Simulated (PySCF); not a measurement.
# What HF and B3LYP cost for OsH2O4

OsH2O4 has 7 atoms, and is taken here with a charge of +2 and with spin multiplicity 1. A run at the B3LYP level (98 basis functions) finished in 3.8 s in PySCF, on 2 threads of an Arm Neoverse V2, building on an earlier run.

Neighbour distances: Os–O 1.66 to 2.02 Å, O–H 1.00 Å. Single points with forces, run with PySCF 2.14.0. Settings: Os def2-SVP with ECP60, O def2-SVP, H def2-SVP (98 functions); density fitting; started from an earlier run. Each one ran with 2 threads of an Arm Neoverse V2.

| Method | Energy (hartree) | HOMO–LUMO gap (eV) | Wall time |
| --- | --- | --- | --- |
| HF | −389.14309 | 12.89 | 1.9 s |
| B3LYP | −391.66206 | 5.16 | 3.8 s |
| TPSSh | −391.64213 | 4.40 | 5.7 s |
| ωB97X | −391.53690 | 10.14 | 4.8 s |

No ratio to HF is drawn for B3LYP, TPSSh or ωB97X, because of a start from an earlier run.

The B3LYP run was launched with `OMP_NUM_THREADS=2 python run.py`.

Each time is the wall time of a single run on a shared host, where other jobs can slow it. The results hold for the settings shown, and need not be converged.
